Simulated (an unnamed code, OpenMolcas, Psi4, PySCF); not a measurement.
# The cost of calculations on BGeSiH4F

BGeSiH4F has 8 atoms, and is taken here as neutral and with spin multiplicity 1. A run at the CCSD(T)/def2-SVP level (98 basis functions) needed 14 s in the unnamed code, on 1 thread of an AMD EPYC 9R45 (Zen 5).

Neighbour distances include: B–Ge 1.92 Å, Si–F 1.59 Å, B–Si 1.85 Å, Ge–H 1.54 Å. Single points, run with the unnamed code. Settings: def2-SVP (98 functions). Each one ran with 1 thread of an AMD EPYC 9R45 (Zen 5).

| Method | Energy (hartree) | Correlation energy (hartree) | HOMO–LUMO gap (eV) | Wall time | Notes |
| --- | --- | --- | --- | --- | --- |
| BLYP | −2493.14903 | – | 2.45 | 3.0 s |  |
| SVWN5 | −2487.88802 | – | 2.47 | 1.9 s |  |
| r²SCAN | −2493.03696 | – | 2.74 | 5.4 s |  |
| HF | −2490.26476 | – | 8.33 | 1.4 s |  |
| B3LYP | −2493.19668 | – | 3.62 | 3.9 s |  |
| HSE06 | −2492.59922 | – | 3.22 | 3.9 s |  |
| PBE0 | −2492.61077 | – | 3.97 | 3.6 s |  |
| PBE-QIDH | −2492.12850 | – | – | 6.6 s | 16 frozen orbitals |
| MP2 | −2490.86791 | −0.60315 | – | 1.9 s | 16 frozen orbitals |
| RPA@PBE | −2491.17295 | −0.95961 | – | 6.9 s | 16 frozen orbitals |
| CCSD(T) | −2490.91631 | −0.65155 | – | 14 s | 16 frozen orbitals |

With matching settings and hardware, r²SCAN took about 1.8 times as long as BLYP, and PBE0 about 1.2 times. No ratio to BLYP is drawn for some of the others, because of different settings, searches for a lower state or possibly different loads on the hosts. MP2 gives 93 % of the correlation energy of CCSD(T).

The geometry is the same as above. Single points, run with OpenMolcas 26.06. Settings: def2-SVP (98 functions). Each run used 1 thread of an Intel Xeon Platinum 8375C (Ice Lake).

| Method | Energy (hartree) | Correlation energy (hartree) | HOMO–LUMO gap (eV) | Dipole (D) | Notes |
| --- | --- | --- | --- | --- | --- |
| PBE | −2492.52296 | – | 2.50 | 1.50 | also forces |
| r²SCAN | −2493.03685 | – | 2.74 | 1.60 | also forces |
| HF | −2490.26476 | – | 8.33 | 2.17 | also forces |
| PBE0 | −2492.61076 | – | 3.97 | 1.75 | also forces |
| B2PLYP | −2492.51260 | – | – | – | 16 frozen orbitals |
| MP2 | −2490.86791 | −0.60315 | – | – | 16 frozen orbitals |
| CCSD(T) | −2490.91631 | −0.65155 | – | – | 16 frozen orbitals; Cholesky decomposition |

The geometry is the same as above. Single points, computed with Psi4 1.11. Settings: def2-SVP (98 functions).

| Method | Energy (hartree) | Correlation energy (hartree) | HOMO–LUMO gap (eV) | Dipole (D) | Hardware | Notes |
| --- | --- | --- | --- | --- | --- | --- |
| SVWN5 | −2487.88802 | – | 2.47 | 1.53 | 1 thread, Intel Xeon 6975P-C (Granite Rapids) | also forces |
| r²SCAN | −2493.03674 | – | 2.74 | 1.60 | 1 thread, Intel Xeon 6975P-C (Granite Rapids) |  |
| TPSSh | −2493.12257 | – | 3.18 | 1.57 | 1 thread, Intel Xeon 6975P-C (Granite Rapids) | also forces |
| DSD-PBEP86 | −2491.77604 | – | – | – | 1 thread, Intel Xeon 6975P-C (Granite Rapids) | 16 frozen orbitals; density fitting for correlation |
| MP2 | −2490.86767 | −0.60305 | – | – | 1 thread, Intel Xeon Platinum 8259CL (Cascade Lake) | 16 frozen orbitals; density fitting; density fitting for correlation |

No ratio to SVWN5 is drawn for the higher levels, because of different hardware or settings or possibly different loads on the hosts.

The geometry is the same as above. Single points with forces, computed with PySCF 2.14.0. Each one ran with 1 thread of an Intel Xeon at 2.7 GHz.

| Method | Basis | Energy (hartree) | HOMO–LUMO gap (eV) | Dipole (D) |
| --- | --- | --- | --- | --- |
| BP86 | pcseg-2 (193 functions) | −2494.00201 | 2.48 | 1.53 |
| TPSS | def2-TZVP (171 functions) | −2493.66673 | 2.61 | 1.47 |
| ωB97X | def2-TZVP (171 functions) | −2493.65537 | 7.76 | 1.78 |

The CCSD(T)/def2-SVP (unnamed code) run was launched with `dft run input.yaml --threads 1 --pin off --max-ram 3480MiB --events-out events.jsonl --progress --plain --runs-dir runs`.

Times are wall-clock times, each measured once on a shared host, where other jobs can slow it. The unnamed code was a development build of December 2026, and later builds may differ in speed. Unless noted, its times include a search for a lower state from other starts. The results hold for the settings shown, and need not be converged.
